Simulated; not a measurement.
# The cost of calculations on SnSi2H5OF

SnSi2H5OF has 10 atoms, and is taken here as neutral and with spin multiplicity 1. A run at the r²SCAN-D4/def2-SVP level (115 basis functions) took 2.4 s, on 2 threads of an Intel Xeon Platinum 8259CL (Cascade Lake).

Neighbour distances include: Sn–O 2.07 Å, Si–Si 2.30 Å, Si–F 1.61 Å, Si–O 1.60 Å. Single points, run with an electronic-structure code. Hardware for each run: 2 threads of an Intel Xeon Platinum 8259CL (Cascade Lake).

| Method | Basis | Energy (hartree) | HOMO–LUMO gap (eV) | Wall time | Notes |
| --- | --- | --- | --- | --- | --- |
| r²SCAN-D4 | def2-SVP (115 functions) | −971.06736 | 2.42 | 2.4 s | no search from other starts; core potential |
| HF | STO-3G (60 functions) | −6709.28502 | – | 1.1 s |  |

No ratio is drawn from the two times, since the runs differ in settings.

The r²SCAN-D4/def2-SVP run was launched with `dft run input.yaml --threads 2 --pin off --max-ram 4350MiB --events-out events.jsonl --progress --plain --runs-dir runs`.

Each time is the wall time of a single run on a host shared with other jobs, which makes it rough. The program was a development build of December 2026, and later builds may differ in speed. Unless noted, its times include a search for a lower state from other starts. The results hold for the settings shown, and need not be converged.
